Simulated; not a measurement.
# How long does PBE0 take for AlPH6O3?

AlPH6O3 has 11 atoms, and is taken here with a charge of +1 and with spin multiplicity 2. A run at the PBE0/def2-TZVPD level (260 basis functions) took 13 s, on 2 threads of an Intel Xeon 6975P-C (Granite Rapids). Every run below took under a minute.

Neighbour distances: Al–P 2.54 Å, Al–O 1.72 Å, P–H 1.42 Å, O–H 0.96 Å. Single point, computed with an electronic-structure code. Settings: def2-TZVPD (260 functions); unrestricted. PBE0 took 13 s on 2 threads of an Intel Xeon 6975P-C (Granite Rapids). Result: energy −812.51372 hartree.

Another geometry was used too. Neighbour distances: Al–P 2.69 Å, Al–O 1.49 to 1.76 Å, P–H 1.41 to 1.51 Å, O–H 0.87 to 1.08 Å. The geometry need not be a minimum. Single point with forces, run with an electronic-structure code. Settings: cc-pVTZ-DK (242 functions); unrestricted. BLYP took 13 s on 4 threads of an Arm Neoverse V1. Result: energy −814.33568 hartree.

The PBE0/def2-TZVPD run was launched with `dft run input.yaml --threads 2 --pin off --max-ram 5220MiB --events-out events.jsonl --progress --plain --runs-dir runs`.

Times are wall-clock times, each measured once on a host shared with other jobs, which makes it rough. The program was a development build of December 2026, and later builds may differ in speed. Unless noted, its times include a search for a lower state from other starts. The results hold for the settings shown, and need not be converged.
